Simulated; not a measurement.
# What HF and r²SCAN cost for CHBCl2

CHBCl2 has 5 atoms, and is taken here as neutral and with spin multiplicity 1. A run at the r²SCAN-D4/def2-SVP level (69 basis functions) finished in 1.6 s, on 1 thread of an Arm Neoverse V2. Every run below took under ten seconds.

Neighbour distances: B–Cl 1.70 Å, B–C 1.37 Å, Cl–H 1.28 Å. No bond of normal length joins CBCl and HCl, which come within 2.47 Å. Single points, run with an electronic-structure code. Each one ran with 1 thread of an Arm Neoverse V2.
- r²SCAN-D4 (def2-SVP, 69 functions; no search from other starts): 1.6 s; energy −983.29286 hartree
- HF (STO-3G, 29 functions): 0.14 s; energy −971.22564 hartree

No ratio is drawn from the two times, since the runs differ in settings.

The r²SCAN-D4/def2-SVP run was launched with `dft run input.yaml --threads 1 --pin off --max-ram 2610MiB --events-out events.jsonl --progress --plain --runs-dir runs`.

Times are wall-clock times, each measured once on a shared host, where other jobs can slow it. The program was a development build of December 2026, and later builds may differ in speed. Unless noted, its times include a search for a lower state from other starts. The results hold for the settings shown, and need not be converged.
